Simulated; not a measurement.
# The cost of calculations on FeAl3

The system is a crystal of composition FeAl3. A run at the r²SCAN level (4 atoms, 14×14×14 k mesh) took 15 s, on 1 thread of an Intel Xeon Gold 6455B (Sapphire Rapids). Every run below took under a minute.

Starting cell: 4 atoms, space group I4/mmm, edges of 4.860 Å, angles of 135.5°, 135.5° and 64.7°, 13.90 Å³ per atom. Relaxation of cell and atoms, computed with an electronic-structure code. Further output: populations. Settings: plane waves to 420 eV with PAW; a 7×7×7 k mesh; spin-polarised. PBE took 19 s on 1 thread of an Intel Xeon Gold 6455B (Sapphire Rapids). Result: relaxed volume 13.62 Å³/atom, no gap.

Another cell: 4 atoms, space group I4/mmm, edges of 4.663 Å, angles of 132.2°, 132.2° and 69.9°, 13.64 Å³ per atom. Single point with forces and stress, computed with an electronic-structure code. Settings: plane waves to 500 eV with PAW; a 14×14×14 k mesh; no spin polarisation. r²SCAN took 15 s on 1 thread of an Intel Xeon Gold 6455B (Sapphire Rapids). Result: no gap, pressure −3.3 GPa.

The r²SCAN run was launched with `dft run input.yaml --threads 1 --pin off --max-ram 2560MiB --backend cpu --events-out ev --progress --plain --runs-dir out`.

Times are wall-clock times, each measured once on a shared host, where other jobs can slow it. The program was a development build of December 2026, and later builds may differ in speed. Some runs may not have reached the lowest state. Results belong to these settings; their convergence is not shown here.
